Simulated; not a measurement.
# The cost of calculations on CaSnO3

The system is a crystal of composition CaSnO3. A run at the r²SCAN level (10 atoms, 6×6×6 k mesh) finished in 23 s, on 2 threads of an Arm Neoverse V1. Every run below took under a minute.

Cell: 10 atoms, space group R-3, edges of 6.008 Å, angles of 54.5°, 13.37 Å³ per atom. Single points with forces, stress and bands on a path, run with an electronic-structure code. Settings: a 6×6×6 k mesh; no spin polarisation. Each one ran with 2 threads of an Arm Neoverse V1.
- PBE (plane waves to 420 eV with PAW): 10 s; gap 3.23 eV, pressure 5.1 GPa, largest force 0.367 eV/Å
- r²SCAN (plane waves to 500 eV with PAW): 23 s; gap 3.80 eV, pressure 0.0 GPa, largest force 0.004 eV/Å

No ratio is drawn from the two times, since the runs differ in settings.

The r²SCAN run was launched with `dft run input.yaml --threads 2 --pin off --max-ram 3686MiB --backend cpu --events-out ev --progress --plain --runs-dir out`.

Each time is the wall time of a single run on a shared host, where other jobs can slow it. The times of the program are those of a development build of December 2026. Gaps are read on the k mesh, which can miss the band edges. Results belong to these settings; their convergence is not shown here.
